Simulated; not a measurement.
# C4H5BF2O2: results and run times by method

C4H5BF2O2 (SMILES FCC1=C(F)OBOC1) has 14 atoms, and is taken here as neutral and with spin multiplicity 1. A run at the r²SCAN-D4/def2-SVP level (151 basis functions) finished in 2.4 s, on 4 threads of an Arm Neoverse V1. Every run below took under ten seconds.

Neighbour distances include: C–F 1.34 to 1.38 Å, C–O 1.34 to 1.42 Å, B–O 1.33 to 1.38 Å, C–C 1.33 to 1.51 Å. Single points, run with an electronic-structure code. Hardware for each run: 4 threads of an Arm Neoverse V1.

| Method | Basis | Energy (hartree) | Wall time | Notes |
| --- | --- | --- | --- | --- |
| r²SCAN-D4 | def2-SVP (151 functions) | −529.81236 | 2.4 s | no search from other starts |
| HF | STO-3G (50 functions) | −520.76703 | 0.24 s |  |

No cost ratio is given, since the runs differ in settings.

The r²SCAN-D4/def2-SVP run was launched with `dft run input.yaml --threads 4 --pin off --max-ram 7830MiB --events-out events.jsonl --progress --plain --runs-dir runs`.

Each time is the wall time of a single run on a shared host, where other jobs can slow it. The times of the program are those of a development build of December 2026. Unless noted, its times include a search for a lower state from other starts. Results belong to these settings; their convergence is not shown here.
